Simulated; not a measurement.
Timings for C2H3AlO: PBE, CCSD(T) and more

C2H3AlO has 7 atoms, and is taken here with a charge of +1 and with spin multiplicity 2. A run at the CCSD(T)/def2-TZVPP level (177 basis functions) took 99 s, on 2 threads of an Arm Neoverse V2.

Neighbour distances include: Al–O 1.73 Å, Al–C 1.85 Å, C–O 1.42 Å, C–C 1.32 Å. Single points, run with an electronic-structure code. Settings: unrestricted. Hardware for each run: 2 threads of an Arm Neoverse V2.

Method     Basis                       Energy (hartree)  Correlation energy (hartree)  Wall time  Notes
PBE-D4     def2-TZVPP (177 functions)  −395.05885        –                             4.8 s
r²SCAN-D4  def2-TZVPP (177 functions)  −395.26514        –                             10 s
B3LYP-D4   def2-TZVPP (177 functions)  −395.40350        –                             4.9 s
PBE0-D4    def2-TZVPP (177 functions)  −395.08277        –                             4.9 s
ωB97M-V    def2-TZVPP (177 functions)  −395.30191        –                             30 s
B2PLYP     def2-TZVPP (177 functions)  −395.13907        –                             8.5 s      8 frozen orbitals
MP2        def2-QZVPP (331 functions)  −394.63122        −0.61155                      53 s       8 frozen orbitals
CCSD(T)    def2-TZVPP (177 functions)  −394.62927        −0.62350                      99 s       8 frozen orbitals

No ratio to PBE-D4/def2-TZVPP is drawn for the higher levels, because of different settings or searches for a lower state.

The CCSD(T)/def2-TZVPP run was launched with:
    dft run in.yaml --threads 2 --pin off --events-out ev --progress --plain --max-ram 4352MiB

Times are wall-clock times, each measured once on a host shared with other jobs, which makes it rough. The program was a development build of December 2026, and later builds may differ in speed. Unless noted, its times include a search for a lower state from other starts. Results belong to these settings; their convergence is not shown here.
